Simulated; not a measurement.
# Timings for C3H10B2N2: r²SCAN, CCSD(T) and more

C3H10B2N2 (SMILES BNBNC1CC1) has 17 atoms, and is taken here as neutral and with spin multiplicity 1. A run at the CCSD(T)/def2-SVP level (148 basis functions) took 38 s, on 4 threads of an Arm Neoverse V1.

Neighbour distances include: C–N 1.44 Å, C–C 1.51 Å, B–N 1.41 to 1.45 Å, N–H 1.01 to 1.02 Å. Single points, run with an electronic-structure code. Hardware for each run: 4 threads of an Arm Neoverse V1.

| Method | Basis | Energy (hartree) | Correlation energy (hartree) | Wall time | Notes |
| --- | --- | --- | --- | --- | --- |
| MP2 | def2-TZVPP (357 functions) | −278.99644 | −1.12360 | 9.9 s | 7 frozen orbitals |
| CCSD(T) | def2-SVP (148 functions) | −278.58922 | −1.02067 | 38 s | 7 frozen orbitals |

No cost ratio is given, since the runs differ in settings.

Another geometry was used too. Neighbour distances include: C–N 1.43 Å, C–C 1.50 to 1.51 Å, B–N 1.39 to 1.43 Å, N–H 1.01 Å. Single point, computed with an electronic-structure code. Settings: def2-SVP (148 functions); no search from other starts. r²SCAN-D4 took 2.2 s on 4 threads of an Arm Neoverse V1. Result: energy −279.23071 hartree.

The CCSD(T)/def2-SVP run was launched with `dft run input.yaml --threads 4 --pin off --max-ram 7830MiB --events-out events.jsonl --progress --plain --runs-dir runs`.

Each time is the wall time of a single run on a shared host, where other jobs can slow it. The times of the program are those of a development build of December 2026. Unless noted, its times include a search for a lower state from other starts. The results hold for the settings shown, and need not be converged.
